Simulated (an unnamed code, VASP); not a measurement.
# ZnGeO3: results and run times by method

The system is a crystal of composition ZnGeO3. A relaxation of cell and atoms at the r²SCAN+rVV10 level (10 atoms, 6×6×6 k mesh) took 92 s in the unnamed code, on 4 threads of an Intel Xeon at 2.5 GHz (Skylake/Cascade Lake).

Starting cell: 10 atoms, space group I4/mcm, edges of 5.126 Å, angles of 119.3°, 119.3° and 91.2°, 9.62 Å³ per atom. Relaxation of cell and atoms, computed with the unnamed code. Settings: plane waves to 500 eV with PAW; a 6×6×6 k mesh; no spin polarisation. r²SCAN+rVV10 took 92 s on 4 threads of an Intel Xeon at 2.5 GHz (Skylake/Cascade Lake). Result: relaxed volume 9.47 Å³/atom, gap 2.27 eV.

The cell is the same as at the start above. Single point with forces and stress, computed with VASP 6.6.1. Settings: plane waves to 600 eV with PAW (Ge_d, O, Zn); a 6×6×6 k mesh; no spin polarisation; PBEsol. Result: gap 1.46 eV, pressure 0.1 GPa, largest force 0.020 eV/Å.

The r²SCAN+rVV10 run was launched with `dft run input.yaml --threads 4 --pin off --max-ram 4608MiB --backend cpu --events-out ev --progress --plain --runs-dir out`.

Times are wall-clock times, each measured once on a host shared with other jobs, which makes it rough. The times of the unnamed code are those of a development build of December 2026. Gaps are read on the k mesh, which can miss the band edges. The results hold for the settings shown, and need not be converged.
